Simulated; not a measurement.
# What r²SCAN and CCSD(T) cost for C4H3ClFN

C4H3ClFN (SMILES Fc1c[nH]c(Cl)c1) has 10 atoms, and is taken here as neutral and with spin multiplicity 1. A run at the CCSD(T)/def2-SVP level (117 basis functions) finished in 19 s, on 2 threads of an Intel Xeon at 2.7 GHz. Every run below took under a minute.

Neighbour distances include: C–Cl 1.71 Å, C–F 1.33 Å, C–N 1.36 to 1.38 Å, C–C 1.38 to 1.42 Å. Single points, computed with an electronic-structure code. Each one ran with 2 threads of an Intel Xeon at 2.7 GHz.
- MP2 (def2-TZVPP, 270 functions; 11 frozen orbitals): 9.9 s; energy −767.96879 hartree, correlation energy −1.26714 hartree
- CCSD(T) (def2-SVP, 117 functions; 11 frozen orbitals): 19 s; energy −767.25601 hartree, correlation energy −1.06971 hartree

No cost ratio is given, since the runs differ in settings.

Another geometry was used too. Neighbour distances include: C–Cl 1.71 Å, C–F 1.34 Å, C–N 1.36 to 1.37 Å, C–C 1.37 to 1.41 Å. Single point, computed with an electronic-structure code. Settings: def2-SVP (117 functions); no search from other starts. r²SCAN-D4 took 2.9 s on 2 threads of an Arm Neoverse V1. Result: energy −768.43775 hartree, HOMO–LUMO gap 5.28 eV.

The CCSD(T)/def2-SVP run was launched with `dft run input.yaml --threads 2 --pin off --max-ram 4350MiB --events-out events.jsonl --progress --plain --runs-dir runs`.

Each time is the wall time of a single run on a shared host, where other jobs can slow it. The times of the program are those of a development build of December 2026. Unless noted, its times include a search for a lower state from other starts. Results belong to these settings; their convergence is not shown here.
